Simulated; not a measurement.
# AlPNH4F: results and run times by method

AlPNH4F (SMILES [F][AlH2-][NH+]=P) has 8 atoms, and is taken here as neutral and with spin multiplicity 1. A run at the r²SCAN-D4/def2-SVP level (84 basis functions) took 1.5 s, on 2 threads of an Arm Neoverse V2. Every run below took under ten seconds.

Neighbour distances include: Al–F 1.66 Å, P–N 1.57 Å, Al–N 2.00 Å, P–H 1.42 Å. Single points, computed with an electronic-structure code. Hardware for each run: 2 threads of an Arm Neoverse V2.
- r²SCAN-D4 (def2-SVP, 84 functions; no search from other starts): 1.5 s; energy −740.39279 hartree
- HF (STO-3G, 32 functions): 0.10 s; energy −730.02400 hartree

No ratio is drawn from the two times, since the runs differ in settings.

The r²SCAN-D4/def2-SVP run was launched with `dft run input.yaml --threads 2 --pin off --max-ram 4350MiB --events-out events.jsonl --progress --plain --runs-dir runs`.

Times are wall-clock times, each measured once on a host shared with other jobs, which makes it rough. The times of the program are those of a development build of December 2026. Unless noted, its times include a search for a lower state from other starts. The results hold for the settings shown, and need not be converged.
